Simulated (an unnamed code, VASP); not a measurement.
IrAs at 3 levels of theory: results, times and hardware

The system is a crystal of composition IrAs. A run at the r²SCAN level (2 atoms, 11×11×11 k mesh) finished in 8.5 s in the unnamed code, on 1 thread of an Arm Neoverse V1.

Cell: 2 atoms, space group Pm-3m, edges of 3.149 Å, angles of 90°, 15.62 Å³ per atom. Single points with forces, stress and bands on a path, run with the unnamed code. Settings: an 11×11×11 k mesh; no spin polarisation. Each one ran with 1 thread of an Arm Neoverse V1.

Method  Basis              Gap (eV)  Pressure (GPa)  Wall time  Notes
LDA     all-electron LAPW  none      −10.5           28 s
PBEsol  all-electron LAPW  none      −7.2            29 s
r²SCAN  PAW, 500 eV        none      −4.7            8.5 s      also field gradients

No ratio to LDA is drawn for r²SCAN, since the runs differ in settings.

Starting cell: 2 atoms, space group Pm-3m, edges of 3.083 Å, angles of 90°, 14.65 Å³ per atom. Relaxation of cell and atoms, computed with VASP 6.6.1. Settings: plane waves to 550 eV with PAW (As, Ir); an 11×11×11 k mesh; no spin polarisation; r²SCAN. Result: relaxed volume 15.29 Å³/atom, no gap.

r²SCAN includes a first relaxation with PBE.

The r²SCAN (unnamed code) run was launched with:
    dft run input.yaml --threads 1 --pin off --max-ram 2048MiB --backend cpu --events-out ev --progress --plain --runs-dir out

Each time is the wall time of a single run on a host shared with other jobs, which makes it rough. The unnamed code was a development build of December 2026, and later builds may differ in speed. The results hold for the settings shown, and need not be converged.
